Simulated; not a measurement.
# CH4CuFNSi at 2 levels of theory: results, times and hardware

CH4CuFNSi (SMILES C[NH+]=[Si](F)[Cu]) has 9 atoms, and is taken here with a charge of +1 and with spin multiplicity 1. A run at the r²SCAN-D4/def2-SVP level (111 basis functions) took 2.5 s, on 2 threads of an Arm Neoverse V1.

Neighbour distances include: Cu–Si 2.25 Å, Si–F 1.61 Å, Si–N 1.69 Å, C–N 1.46 Å. Single points, run with an electronic-structure code. Each one ran with 2 threads of an Arm Neoverse V1.

| Method | Basis | Energy (hartree) | Wall time | Notes |
| --- | --- | --- | --- | --- |
| r²SCAN-D4 | def2-SVP (111 functions) | −2124.32738 | 2.5 s | no search from other starts |
| HF | STO-3G (46 functions) | −2097.26729 | 2.5 s |  |

No ratio is drawn from the two times, since the runs differ in settings.

The r²SCAN-D4/def2-SVP run was launched with `dft run input.yaml --threads 2 --pin off --max-ram 4350MiB --events-out events.jsonl --progress --plain --runs-dir runs`.

Times are wall-clock times, each measured once on a shared host, where other jobs can slow it. The times of the program are those of a development build of December 2026. Unless noted, its times include a search for a lower state from other starts. The results hold for the settings shown, and need not be converged.
